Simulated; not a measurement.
The cost of calculations on CH6CuNSe

CH6CuNSe has 10 atoms, and is taken here with a charge of +1 and with spin multiplicity 2. A run at the PBE0-D4/def2-TZVP level (191 basis functions) needed 9.0 s, on 4 threads of an Arm Neoverse V1, building on an earlier run.

Neighbour distances include: Cu–Se 2.24 Å, C–Se 1.99 Å, Cu–N 1.96 Å, N–H 1.03 Å. Single points, run with an electronic-structure code. Settings: def2-TZVP (191 functions); unrestricted; no search from other starts; started from an earlier run. Each run used 4 threads of an Arm Neoverse V1.

Method     Energy (hartree)  Wall time
PBE-D4     −4137.68278       4.5 s
r²SCAN-D4  −4138.32477       12 s
PBE0-D4    −4137.76137       9.0 s

No ratio to PBE-D4 is drawn for r²SCAN-D4 or PBE0-D4, because of a start from an earlier run.

The PBE0-D4 run was launched with:
    dft run in.yaml --threads 4 --pin off --events-out ev --progress --plain --max-ram 3916MiB

Each time is the wall time of a single run on a host shared with other jobs, which makes it rough. The program was a development build of December 2026, and later builds may differ in speed. Results belong to these settings; their convergence is not shown here.
